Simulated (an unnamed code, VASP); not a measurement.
# How long does PBE0 take for TaBr4?

The system is a crystal of composition TaBr4. A run at the PBE0 level (10 atoms, 2×2×2 k mesh) took 15 min in VASP, with 1 MPI rank on an Intel Xeon Platinum 8375C (Ice Lake).

Starting cell: 5 atoms, space group C2/m, edges of 5.048, 5.048 and 7.119 Å, angles of 110.1°, 110.1° and 89.5°, 31.77 Å³ per atom. Relaxation of cell and atoms, run with the unnamed code. Further output: populations. Settings: plane waves to 420 eV with PAW; a 4×4×4 k mesh; spin-polarised; PBE. Result: relaxed volume 36.46 Å³/atom, gap 0.33 eV, net moment 1.00 μB.

Another cell: 10 atoms, space group C2/m, edges of 7.209, 7.224 and 7.438 Å, angles of 107.8°, 61° and 119.9°, 29.26 Å³ per atom. Single point with forces, stress and fields on a grid, computed with VASP 6.6.1. Settings: plane waves to 400 eV with PAW (Br, Ta_pv); a 2×2×2 k mesh; no spin polarisation. PBE0 (PRECFOCK = Fast) took 15 min with 1 MPI rank on an Intel Xeon Platinum 8375C (Ice Lake). Result: gap 2.61 eV, pressure −1.1 GPa, largest force 0.686 eV/Å.

The forces show that the atoms are well away from equilibrium. The time of PBE0 includes a first step with PBE, which took 47 s.

Each step of the PBE0 run was launched with `mpirun -np 1 vasp_std > vasp.out`.

Each time is the wall time of a single run on a shared host, where other jobs can slow it. The unnamed code was a development build of December 2026. Gaps are read on the k mesh, which can miss the band edges. The results hold for the settings shown, and need not be converged.
